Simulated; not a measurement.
# What PBE and r²SCAN cost for GdAu2Cd

The system is a crystal of composition GdAu2Cd. A relaxation of cell and atoms at the r²SCAN level (4 atoms, 12×12×12 k mesh) took 6.4 min, on 1 thread of an Arm Neoverse V1.

Starting cell: 4 atoms, space group Fm-3m, edges of 4.936 Å, angles of 60°, 21.26 Å³ per atom. Relaxations of cell and atoms, run with an electronic-structure code. Further output: populations. Settings: a 12×12×12 k mesh; spin-polarised.
- PBE (plane waves to 420 eV with PAW): 2.6 min on 1 thread of an Intel Xeon Platinum 8259CL (Cascade Lake); relaxed volume 21.79 Å³/atom, no gap, net moment 7.15 μB
- r²SCAN (plane waves to 500 eV with PAW): 6.4 min on 1 thread of an Arm Neoverse V1; relaxed volume 21.21 Å³/atom, no gap, net moment 7.36 μB

No cost ratio is given, since the runs differ in hardware and settings.

The r²SCAN run was launched with `dft run input.yaml --threads 1 --pin off --max-ram 2560MiB --backend cpu --events-out ev --progress --plain --runs-dir out`.

Times are wall-clock times, each measured once on a host shared with other jobs, which makes it rough. The times of the program are those of a development build of December 2026. With spin, its times can include a search for a lower state. Some runs may not have reached the lowest state. The results hold for the settings shown, and need not be converged.
